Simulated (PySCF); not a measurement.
# What r²SCAN and B3LYP cost for C7H7Nd

C7H7Nd has 15 atoms, and is taken here as neutral and with spin multiplicity 1. A run at the B3LYP level (166 basis functions) needed 11 s in PySCF, on 4 threads of an Arm Neoverse V1, building on an earlier run. Every run below took under a minute.

Neighbour distances: Nd–C 2.50 Å, C–C 1.44 Å, C–H 1.10 Å. Single points with forces, computed with PySCF 2.14.0. Settings: Nd lcecp-1-SVP with ECP49, C def2-SVP, H def2-SVP (166 functions); density fitting; 3 f electrons in the core, outside the multiplicity; started from an earlier run. Each run used 4 threads of an Arm Neoverse V1.

| Method | Energy (hartree) | HOMO–LUMO gap (eV) | Dipole (D) | Wall time |
| --- | --- | --- | --- | --- |
| r²SCAN | −304.52680 | 1.78 | 7.61 | 17 s |
| B3LYP | −304.67538 | 2.11 | 7.34 | 11 s |
| CAM-B3LYP | −304.45438 | 4.07 | 7.71 | 14 s |
| PBE0 | −304.35040 | 2.60 | 7.51 | 11 s |

No ratio to r²SCAN is drawn for B3LYP, CAM-B3LYP or PBE0, because of a start from an earlier run.

The B3LYP run was launched with `OMP_NUM_THREADS=4 python run.py`.

Each time is the wall time of a single run on a host shared with other jobs, which makes it rough. The results hold for the settings shown, and need not be converged.
